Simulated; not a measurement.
# The cost of calculations on CH4BeGe

CH4BeGe has 7 atoms, and is taken here as neutral and with spin multiplicity 1. A run at the r²SCAN-D4/def2-SVP level (75 basis functions) finished in 1.2 s, on 2 threads of an Arm Neoverse V1. Every run below took under ten seconds.

Neighbour distances: Ge–C 1.94 Å, Be–C 1.56 Å, Ge–H 1.67 Å, C–H 1.09 Å. No bond of normal length joins CH2BeGe, H and H, which come within 0.79 Å. Single points, computed with an electronic-structure code. Each one ran with 2 threads of an Arm Neoverse V1.

| Method | Basis | Energy (hartree) | Wall time | Notes |
| --- | --- | --- | --- | --- |
| r²SCAN-D4 | def2-SVP (75 functions) | −2131.70788 | 1.2 s | no search from other starts |
| HF | STO-3G (32 functions) | −2105.62655 | 0.24 s |  |

No ratio is drawn from the two times, since the runs differ in settings.

The r²SCAN-D4/def2-SVP run was launched with `dft run input.yaml --threads 2 --pin off --max-ram 4350MiB --events-out events.jsonl --progress --plain --runs-dir runs`.

Times are wall-clock times, each measured once on a host shared with other jobs, which makes it rough. The times of the program are those of a development build of December 2026. Unless noted, its times include a search for a lower state from other starts. Results belong to these settings; their convergence is not shown here.
